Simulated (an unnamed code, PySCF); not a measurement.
# Timings for C4H9BNP: OPBE, PBE0 and more

C4H9BNP (SMILES N#CC1([BH2-][PH3+])CC1) has 16 atoms, and is taken here as neutral and with spin multiplicity 1. A TDDFT calculation at the PBE0/def2-SVPD level (216 basis functions) finished in 2.0 min in PySCF, on 1 thread of an Intel Xeon at 2.5 GHz.

Neighbour distances include: B–P 1.93 Å, C–N 1.15 Å, C–C 1.41 to 1.51 Å, B–C 1.64 Å. TDDFT calculations with polarisability, run with PySCF 2.14.0 (with in-house routines). Settings: def2-SVPD (216 functions); density fitting.

| Method | Lowest singlet excitation (eV) | HOMO–LUMO gap (eV) | Wall time | Hardware | Notes |
| --- | --- | --- | --- | --- | --- |
| OPBE | 6.27 | 6.21 | 30 s | 1 thread, Arm Neoverse V1 | 3 singlets and 2 triplets; continuum solvent, chloroform |
| PBE0 | 6.82 | 7.97 | 2.0 min | 1 thread, Intel Xeon at 2.5 GHz | 6 singlets and 2 triplets; also fields on a grid |

No cost ratio is given, since the runs differ in hardware and settings.

Another geometry was used too. Neighbour distances include: B–P 1.93 Å, C–N 1.15 Å, C–C 1.41 to 1.52 Å, B–C 1.63 Å. Single point, run with the unnamed code. Settings: def2-SVP (147 functions); no search from other starts. r²SCAN-D4 result: energy −578.28312 hartree.

The r²SCAN-D4/def2-SVP run was launched with `dft run input.yaml --threads 4 --pin off --max-ram 7830MiB --events-out events.jsonl --progress --plain --runs-dir runs`.

Each time is the wall time of a single run on a host shared with other jobs, which makes it rough. The results hold for the settings shown, and need not be converged.
